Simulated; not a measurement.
# Ga5Al3N8 at 2 levels of theory: results, times and hardware

The system is a periodic cell of composition Ga5Al3N8. A run at the HSE06 level (96 atoms, 1×1×1 k mesh) took 78 s, on one NVIDIA H100 GPU and 4 threads of an AMD EPYC 7R13 (Zen 3). Every run below took under five minutes.

Cell: 96 atoms, space group P1, edges of 9.463, 10.930 and 10.238 Å, angles of 90°, 11.03 Å³ per atom. Single point with forces, populations, fields on a grid and analysis of states, run with an electronic-structure code. Settings: plane waves to 420 eV with PAW; a 1×1×1 k mesh; no spin polarisation. HSE06 took 78 s on one NVIDIA H100 GPU and 4 threads of an AMD EPYC 7R13 (Zen 3). Result: gap 4.04 eV, largest force 0.124 eV/Å.

Starting cell: 96 atoms, space group P1, edges of 9.470, 10.935 and 10.218 Å, angles of 90°, 11.02 Å³ per atom. Relaxation of the atoms and part of the cell, run with an electronic-structure code. Further output: populations. Settings: plane waves to 420 eV with PAW; a 1×1×1 shifted k mesh; no spin polarisation; symmetry off. PBEsol took 30 s on one NVIDIA H100 GPU and 4 threads of an AMD EPYC 7R13 (Zen 3). Result: relaxed volume 11.03 Å³/atom, gap 3.64 eV.

The HSE06 run was launched with `dft run in.yaml --threads 4 --pin off --max-ram 42750MiB --runs-dir r --events-out ev --progress --plain --backend cuda --devices 0, --max-vram 37GiB`.

Each time is the wall time of a single run on a host shared with other jobs, which makes it rough. Other jobs may have used the GPU too. The program was a development build of December 2026, and later builds may differ in speed. Gaps are read on the k mesh, which can miss the band edges. The results hold for the settings shown, and need not be converged.
